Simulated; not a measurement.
Timings for CHClF3: PBE, CCSD(T) and more

CHClF3 (SMILES FC(F)F.[Cl-]) has 6 atoms, and is taken here with a charge of −1 and with spin multiplicity 1. A run at the CCSD(T)/def2-TZVPPD level (225 basis functions) needed 2.0 min, on 4 threads of an Arm Neoverse V1. Every run below took under five minutes.

Neighbour distances: C–F 1.35 Å, C–H 1.11 Å. No bond of normal length joins Cl and CHF3, which come within 2.21 Å. Single points, computed with an electronic-structure code. Each run used 4 threads of an Arm Neoverse V1.

Method     Basis                        Energy (hartree)  Correlation energy (hartree)  Wall time  Notes
BLYP-D4    def2-TZVPPD (225 functions)  −798.67374        –                             1.7 s
PBE-D4     def2-TZVPPD (225 functions)  −798.19048        –                             1.5 s
B97M-V     def2-TZVPPD (225 functions)  −798.47193        –                             7.0 s
r²SCAN-D4  def2-TZVPPD (225 functions)  −798.52859        –                             3.1 s
HF         STO-3G (30 functions)        −786.60160        –                             0.10 s
B3LYP-D4   def2-TZVPPD (225 functions)  −798.72744        –                             2.2 s
HSE06-D4   def2-TZVPPD (225 functions)  −798.20262        –                             2.2 s
ωB97M-V    def2-TZVPPD (225 functions)  −798.59679        –                             6.5 s
B2PLYP     def2-TZVPPD (225 functions)  −798.38641        –                             4.0 s      9 frozen orbitals
MP2        def2-QZVPPD (373 functions)  −797.75823        −1.22170                      10 s       9 frozen orbitals
CCSD(T)    def2-TZVPPD (225 functions)  −797.69341        −1.18232                      2.0 min    9 frozen orbitals

At the same numerical settings on the same kind of machine, ωB97M-V/def2-TZVPPD took about 4.3 times as long as PBE-D4/def2-TZVPPD, B2PLYP/def2-TZVPPD about 2.7 times and CCSD(T)/def2-TZVPPD about 79 times. No ratio to PBE-D4/def2-TZVPPD is drawn for MP2/def2-QZVPPD, since the runs differ in settings.

The CCSD(T)/def2-TZVPPD run was launched with:
    dft run in.yaml --threads 4 --pin off --events-out ev --progress --plain --max-ram 9574MiB

Each time is the wall time of a single run on a host shared with other jobs, which makes it rough. The times of the program are those of a development build of December 2026. Unless noted, its times include a search for a lower state from other starts. The results hold for the settings shown, and need not be converged.
